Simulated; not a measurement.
How long does PBE0 take for CH8N3Nb?

CH8N3Nb has 13 atoms, and is taken here with a charge of −1 and with spin multiplicity 2. A run at the PBE0-D4/def2-TZVPD level (260 basis functions) needed 25 s, on 4 threads of an Arm Neoverse V2. Every run below took under a minute.

Neighbour distances include: Nb–N 1.98 to 1.99 Å, Nb–C 1.91 Å, Nb–H 2.27 Å, N–H 1.02 Å. Single points, computed with an electronic-structure code. Settings: def2-TZVPD (260 functions); unrestricted; no search from other starts; core potential. Hardware for each run: 4 threads of an Arm Neoverse V2.

Method   Energy (hartree)  Wall time  Notes
BLYP-D4  −264.22329        14 s       started from an earlier run
PBE-D4   −264.08005        14 s       started from an earlier run
PBE0-D4  −264.03711        25 s

No ratio to PBE-D4 is drawn for PBE0-D4, since the runs differ in settings. The highest filled level lies above zero in at least one run, where the extra charge is then held only by the finite basis.

The PBE0-D4 run was launched with:
    dft run in.yaml --threads 4 --pin off --events-out ev --progress --plain --max-ram 4787MiB

Times are wall-clock times, each measured once on a shared host, where other jobs can slow it. The times of the program are those of a development build of December 2026. The results hold for the settings shown, and need not be converged.
